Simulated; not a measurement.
# How long does CCSDT(Q) take for Ga2AlH?

Ga2AlH has 4 atoms, and is taken here as neutral and with spin multiplicity 5, which need not be its ground state. A run at the CCSDT(Q)/cc-pVTZ level (134 basis functions) took 22 s, on one NVIDIA H100 GPU and 2 threads of an AMD EPYC 7R13 (Zen 3). Every run below took under a minute.

Neighbour distances: Ga–Ga 3.02 Å, Ga–Al 2.55 Å, Al–H 1.85 Å. Single points, run with an electronic-structure code.

| Method | Basis | Energy (hartree) | Correlation energy (hartree) | Dipole (D) | Wall time | Hardware | Notes |
| --- | --- | --- | --- | --- | --- | --- | --- |
| PBE | cc-pVTZ (134 functions) | −4091.97397 | – | – | 12 s | 1 × NVIDIA H100 + 2 threads, AMD EPYC 7R13 (Zen 3) | unrestricted |
| r²SCAN | cc-pVTZ (134 functions) | −4092.64529 | – | 1.10 | 8.0 s | 1 × NVIDIA H100 + 2 threads, AMD EPYC 7R13 (Zen 3) | unrestricted; also forces |
| HF | cc-pVTZ (134 functions) | −4088.97736 | – | – | 12 s | 1 thread, AMD EPYC 7R13 (Zen 3) | unrestricted |
| B3LYP | cc-pVTZ (134 functions) | −4092.80138 | – | – | 2.5 s | 1 × NVIDIA H100 + 2 threads, AMD EPYC 7R13 (Zen 3) | unrestricted |
| r²SCANh | cc-pVTZ (134 functions) | −4092.62224 | – | – | 5.5 s | 1 × NVIDIA H100 + 2 threads, AMD EPYC 7R13 (Zen 3) | unrestricted |
| ωB97M-V | cc-pVTZ (134 functions) | −4092.44638 | – | 1.40 | 6.5 s | 1 × NVIDIA H100 + 2 threads, AMD EPYC 7R13 (Zen 3) | unrestricted; also forces |
| B2PLYP | cc-pVTZ (134 functions) | −4091.73146 | – | – | 3.8 s | 1 × NVIDIA H100 + 2 threads, AMD EPYC 7R13 (Zen 3) | 33 frozen orbitals; unrestricted |
| MP2 | cc-pVDZ (77 functions) | −4088.95632 | −0.12902 | – | 15 s | 1 thread, Arm Neoverse V2 | 33 frozen orbitals; unrestricted; also forces |
| RPA@PBE | cc-pVTZ (134 functions) | −4089.27424 | −0.35175 | – | 8.5 s | 1 × NVIDIA H100 + 2 threads, AMD EPYC 7R13 (Zen 3) | 33 frozen orbitals; unrestricted |
| FIC-NEVPT4(SD)(8,7) | STO-3G (46 functions) | −4041.63012 | – | – | 21 s | 1 thread, Arm Neoverse V2 | frozen core; restricted open-shell |
| CCSD(T) | cc-pVTZ (134 functions) | −4089.17437 | −0.19701 | – | 5.5 s | 1 × NVIDIA H100 + 2 threads, AMD EPYC 7R13 (Zen 3) | 33 frozen orbitals; unrestricted; also forces |
| CCSDT(Q) | cc-pVTZ (134 functions) | −4089.17725 | −0.19989 | – | 22 s | 1 × NVIDIA H100 + 2 threads, AMD EPYC 7R13 (Zen 3) | 33 frozen orbitals; unrestricted |

No ratio to PBE/cc-pVTZ is drawn for the higher levels, because of different hardware or settings or searches for a lower state. CCSDT(Q)/cc-pVTZ lies 2.88 millihartree below CCSD(T)/cc-pVTZ.

The CCSDT(Q)/cc-pVTZ run was launched with `dft run in.yaml --threads 2 --pin off --events-out ev --progress --plain --max-ram 24576MiB --backend cuda --devices 0, --max-vram 18GiB`.

Each time is the wall time of a single run on a shared host, where other jobs can slow it. Other jobs may have used the GPU too. The program was a development build of December 2026, and later builds may differ in speed. Unless noted, its times include a search for a lower state from other starts. Results belong to these settings; their convergence is not shown here.
